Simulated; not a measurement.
# Si2H2: results and run times by method

Si2H2 has 4 atoms, and is taken here with a charge of −1 and with spin multiplicity 4, which need not be its ground state. A run at the CCSD(T)/def2-TZVPPD level (130 basis functions) finished in 5.5 s, on 4 threads of an Intel Xeon Platinum 8259CL (Cascade Lake), building on an earlier run. Every run below took under ten seconds.

Neighbour distances: Si–Si 2.39 Å, Si–H 1.54 Å. Single points, run with an electronic-structure code. Settings: unrestricted; no search from other starts. Each one ran with 4 threads of an Intel Xeon Platinum 8259CL (Cascade Lake).

| Method | Basis | Energy (hartree) | Correlation energy (hartree) | Wall time | Notes |
| --- | --- | --- | --- | --- | --- |
| PBE-D4 | def2-TZVPD (104 functions) | −579.81754 | – | 0.75 s | started from an earlier run |
| B97M-V | def2-TZVPD (104 functions) | −579.96201 | – | 2.4 s | started from an earlier run |
| r²SCAN-D4 | def2-TZVPD (104 functions) | −580.05885 | – | 1.9 s | started from an earlier run |
| HF | STO-3G (20 functions) | −572.01793 | – | 0.10 s |  |
| B3LYP-D4 | def2-TZVPD (104 functions) | −580.15653 | – | 1.2 s | started from an earlier run |
| CAM-B3LYP-D4 | def2-TZVPD (104 functions) | −580.11325 | – | 1.4 s | started from an earlier run |
| HSE06-D4 | def2-TZVPD (104 functions) | −579.85566 | – | 1.2 s | started from an earlier run |
| B2PLYP | def2-TZVPD (104 functions) | −579.85498 | – | 1.7 s | 10 frozen orbitals; started from an earlier run |
| MP2 | def2-TZVPD (104 functions) | −579.14669 | −0.19274 | 0.75 s | 10 frozen orbitals; started from an earlier run |
| RPA@PBE | def2-TZVPD (104 functions) | −579.33704 | −0.41269 | 1.1 s | 10 frozen orbitals; started from an earlier run |
| CCSD(T) | def2-TZVPPD (130 functions) | −579.20728 | −0.25292 | 5.5 s | 10 frozen orbitals; started from an earlier run |

No ratio to PBE-D4/def2-TZVPD is drawn for the higher levels, because of different settings or a start from an earlier run. The highest filled level lies above zero in at least one run, where the extra charge is then held only by the finite basis.

The CCSD(T)/def2-TZVPPD run was launched with `dft run in.yaml --threads 4 --pin off --events-out ev --progress --plain --max-ram 3916MiB`.

Each time is the wall time of a single run on a shared host, where other jobs can slow it. The program was a development build of December 2026, and later builds may differ in speed. The results hold for the settings shown, and need not be converged.
